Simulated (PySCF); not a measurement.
How long does PBE0 take for C6H4F2OS?

C6H4F2OS (SMILES C#CC1CC(F)=C(F)S1=O) has 14 atoms, and is taken here as neutral and with spin multiplicity 1. An NMR calculation at the PBE0/pcSseg-1 level (197 basis functions) took 22 s in PySCF, on 1 thread of an Intel Xeon 6975P-C (Granite Rapids). Every run below took under a minute.

Neighbour distances include: S–O 1.49 Å, C–S 1.81 to 1.89 Å, C–F 1.32 Å, C–C 1.21 to 1.53 Å. TDDFT calculation with polarisability, computed with PySCF 2.14.0 (with in-house routines). Settings: def2-SVPD (248 functions); density fitting; continuum solvent, water. CAM-B3LYP (6 singlets) took 43 s on 1 thread of an Intel Xeon 6975P-C (Granite Rapids). Result: lowest singlet excitation 5.42 eV, HOMO–LUMO gap 9.07 eV.

The geometry is the same as above. NMR calculation, computed with PySCF 2.14.0 (with in-house routines). Settings: pcSseg-1 (197 functions); density fitting; continuum solvent, water. PBE0 took 22 s on 1 thread of an Intel Xeon 6975P-C (Granite Rapids). Result: mean C shielding 88.6 ppm, mean H shielding 27.78 ppm, HOMO–LUMO gap 6.68 eV.

Times are wall-clock times, each measured once on a host shared with other jobs, which makes it rough. Results belong to these settings; their convergence is not shown here.
